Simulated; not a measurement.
# Nb2Si2: results and run times by method

Nb2Si2 has 4 atoms, and is taken here with a charge of +1 and with spin multiplicity 2. A run at the PBE0-D4/def2-TZVP level (154 basis functions) needed 10 s, on 4 threads of an Arm Neoverse V2, building on an earlier run. Every run below took under a minute.

Neighbour distances: Nb–Nb 2.03 Å, Nb–Si 2.56 Å, Si–Si 2.20 Å. Single points, run with an electronic-structure code. Settings: def2-TZVP (154 functions); unrestricted; no search from other starts; core potential; started from an earlier run. Each one ran with 4 threads of an Arm Neoverse V2.

| Method | Energy (hartree) | Wall time |
| --- | --- | --- |
| PBE-D4 | −692.29503 | 4.7 s |
| r²SCAN-D4 | −692.50876 | 20 s |
| PBE0-D4 | −692.24076 | 10 s |

No ratio to PBE-D4 is drawn for r²SCAN-D4 or PBE0-D4, because of a start from an earlier run. ⟨S²⟩ of the unrestricted determinant reaches 1.67, against 0.75 for a pure spin state.

The PBE0-D4 run was launched with `dft run in.yaml --threads 4 --pin off --events-out ev --progress --plain --max-ram 3916MiB`.

Each time is the wall time of a single run on a shared host, where other jobs can slow it. The times of the program are those of a development build of December 2026. The results hold for the settings shown, and need not be converged.
